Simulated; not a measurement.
# Si31AsH at 3 levels of theory: results, times and hardware

The system is a supercell of composition Si31AsH. A run at the HSE06 level (33 atoms, 1×1×1 shifted k mesh) took 11 s, on 8 threads of an Intel Xeon 6975P-C (Granite Rapids), building on an earlier run.

Cell: 33 atoms, edges of 9.474 Å, angles of 109.5°, 19.84 Å³ per atom. Single points with forces, run with an electronic-structure code. Settings: a 1×1×1 shifted k mesh; no spin polarisation. Each one ran with 8 threads of an Intel Xeon 6975P-C (Granite Rapids).

| Method | Basis | Gap (eV) | Largest force (eV/Å) | Wall time | Notes |
| --- | --- | --- | --- | --- | --- |
| PBE | PAW (an earlier set), 550 eV | 1.77 | 0.011 | 2.4 s |  |
| r²SCAN | PAW (an earlier set), 500 eV | 2.03 | 0.269 | 2.6 s |  |
| HSE06 | PAW (an earlier set), 420 eV | – | 0.234 | 11 s | started from an earlier run; also populations and analysis of states |

No ratio to PBE is drawn for r²SCAN or HSE06, since the runs differ in settings. At one k point in this cell, the results of HSE06 may be off.

The HSE06 run was launched with `dft run input.yaml --threads 8 --pin off --max-ram 18841MiB --backend cpu --events-out ev --progress --plain --runs-dir out`.

Each time is the wall time of a single run on a host shared with other jobs, which makes it rough. The program was a development build of December 2026, and later builds may differ in speed. Gaps lie between the cell's highest filled and lowest empty level on the k mesh. The 1×1×1 mesh is coarse, and a denser one would cost more. Results belong to these settings; their convergence is not shown here.
